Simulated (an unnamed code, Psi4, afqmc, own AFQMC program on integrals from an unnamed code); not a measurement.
# Timings for SiO: PBE, CCSDT(Q) and more

SiO has 2 atoms, and is taken here with a charge of +1 and with spin multiplicity 2. A run at the CCSDT(Q)/cc-pVTZ level (64 basis functions) needed 58 s in the unnamed code, on 1 thread of an Intel Xeon 6975P-C (Granite Rapids).

Neighbour distances: Si–O 1.71 Å. Single points, computed with the unnamed code.

| Method | Basis | Energy (hartree) | Correlation energy (hartree) | Wall time | Hardware | Notes |
| --- | --- | --- | --- | --- | --- | --- |
| LDA | cc-pVTZ (64 functions) | −362.63119 | – | 1.3 s | 1 thread, Intel Xeon 6975P-C (Granite Rapids) | unrestricted |
| PBE | cc-pVTZ (64 functions) | −364.10939 | – | 3.4 s | 1 thread, Intel Xeon 6975P-C (Granite Rapids) | unrestricted |
| r²SCAN | cc-pVTZ (64 functions) | −364.26619 | – | 6.5 s | 1 thread, Intel Xeon 6975P-C (Granite Rapids) | unrestricted |
| HF | cc-pVTZ (64 functions) | −363.48063 | – | 1.8 s | 1 thread, Intel Xeon 6975P-C (Granite Rapids) | unrestricted |
| B3LYP | cc-pVTZ (64 functions) | −364.35561 | – | 2.7 s | 1 thread, Intel Xeon 6975P-C (Granite Rapids) | unrestricted |
| PBE0 | cc-pVTZ (64 functions) | −364.12990 | – | 2.4 s | 1 thread, Intel Xeon 6975P-C (Granite Rapids) | unrestricted |
| ωB97M-V | cc-pVTZ (64 functions) | −364.31012 | – | 8.5 s | 1 thread, Intel Xeon 6975P-C (Granite Rapids) | unrestricted |
| B2PLYP | cc-pVTZ (64 functions) | −364.17526 | – | 2.9 s | 1 thread, Intel Xeon 6975P-C (Granite Rapids) | 6 frozen orbitals; unrestricted |
| MP2 | cc-pVDZ (32 functions) | −363.63851 | −0.19872 | 1.2 s | 1 thread, Arm Neoverse V1 | 6 frozen orbitals; unrestricted |
| RPA@PBE | cc-pVTZ (64 functions) | −363.90602 | −0.47453 | 4.1 s | 1 thread, Intel Xeon 6975P-C (Granite Rapids) | 6 frozen orbitals; unrestricted |
| MRCISD+Q(3,5) | 6-31G (22 functions) | −363.51510 | – | 1.3 s | 1 thread, Intel Xeon 6975P-C (Granite Rapids) | frozen core; restricted open-shell |
| CCSD(T) | cc-pVTZ (64 functions) | −363.76724 | −0.28661 | 8.5 s | 1 thread, Intel Xeon 6975P-C (Granite Rapids) | 6 frozen orbitals; unrestricted |
| CCSD(T) | def2-QZVPP (127 functions) | −363.79724 | −0.30489 | 54 s | 1 × NVIDIA H100 + 2 threads, AMD EPYC 7R13 (Zen 3) | 6 frozen orbitals; unrestricted |
| CCSDT | cc-pVDZ (32 functions) | −363.67181 | −0.23579 | 3.8 s | 1 thread, Arm Neoverse V1 | 6 frozen orbitals; restricted open-shell; density fitting |
| CCSDT(Q) | cc-pVTZ (64 functions) | −363.76892 | −0.28829 | 58 s | 1 thread, Intel Xeon 6975P-C (Granite Rapids) | 6 frozen orbitals; unrestricted |
| CCSDTQ | STO-3G (14 functions) | −359.27826 | −0.13805 | 8.0 s | 1 thread, Intel Xeon 6975P-C (Granite Rapids) | 6 frozen orbitals; unrestricted; no search from other starts |
| full CI | 6-31G (22 functions) | −363.51980 | – | 22 s | 1 thread, Intel Xeon 6975P-C (Granite Rapids) | 6 frozen orbitals; restricted open-shell |

No ratio to PBE/cc-pVTZ is drawn for the higher levels, because of different hardware or settings or searches for a lower state. CCSDT(Q)/cc-pVTZ lies 1.68 millihartree below CCSD(T)/cc-pVTZ. The T1 diagnostic reaches 0.099, so coupled cluster is less dependable here than usual.

Another geometry was used too. Neighbour distances: Si–O 1.51 Å. Single point, computed with afqmc (an in-house AFQMC program). Settings: 6-31G (22 functions); unrestricted; 9 correlated electrons; integrals made beforehand; AFQMC/CISD (phaseless, with the CISD trial state; statistical error 0.18 millihartree). Result: energy −363.50675 hartree.

Neighbour distances at the start: Si–O 1.52 Å. Geometry optimisations, run with the unnamed code. Settings: unrestricted.

| Method | Basis | Energy (hartree) | Correlation energy (hartree) | Wall time | Hardware | Notes |
| --- | --- | --- | --- | --- | --- | --- |
| PBE-D4 | def2-TZVPP (73 functions) | −364.13080 | – | 5.4 s | 2 threads, Intel Xeon at 2.7 GHz |  |
| r²SCAN-D4 | def2-TZVPP (73 functions) | −364.28239 | – | 7.9 s | 2 threads, Intel Xeon at 2.7 GHz |  |
| B3LYP-D4 | def2-TZVPP (73 functions) | −364.36677 | – | 7.7 s | 2 threads, Intel Xeon at 2.7 GHz |  |
| MP2 | def2-TZVPP (73 functions) | −363.73478 | −0.24890 | 74 s | 1 thread, AMD EPYC (Zen 3) | 6 frozen orbitals |
| CCSD(T) | cc-pV(T+d)Z | −363.77163 | −0.28402 | 51 s | 2 threads, Intel Xeon at 2.7 GHz | 6 frozen orbitals |

No ratio to PBE-D4/def2-TZVPP is drawn for the higher levels, because of different hardware or settings or possibly different numbers of steps.

Neighbour distances: Si–O 1.51 Å. Single points, computed with Psi4 1.11. Settings: def2-TZVPPD (88 functions); unrestricted.

| Method | Energy (hartree) | Correlation energy (hartree) | Notes |
| --- | --- | --- | --- |
| BLYP | −364.36209 | – |  |
| r²SCAN | −364.28260 | – |  |
| ωB97M-V | −364.31424 | – |  |
| B2PLYP | −364.18600 | – | 6 frozen orbitals; density fitting for correlation |
| MP3 | −363.74135 | −0.28217 | 6 frozen orbitals |

The CCSDT(Q)/cc-pVTZ run was launched with `dft run in.yaml --threads 1 --pin off --events-out ev --progress --plain --max-ram 2393MiB`.

Each time is the wall time of a single run on a host shared with other jobs, which makes it rough. Other jobs may have used the GPU too. The times of the unnamed code are those of a development build of December 2026. Unless noted, its times include a search for a lower state from other starts. Results belong to these settings; their convergence is not shown here.
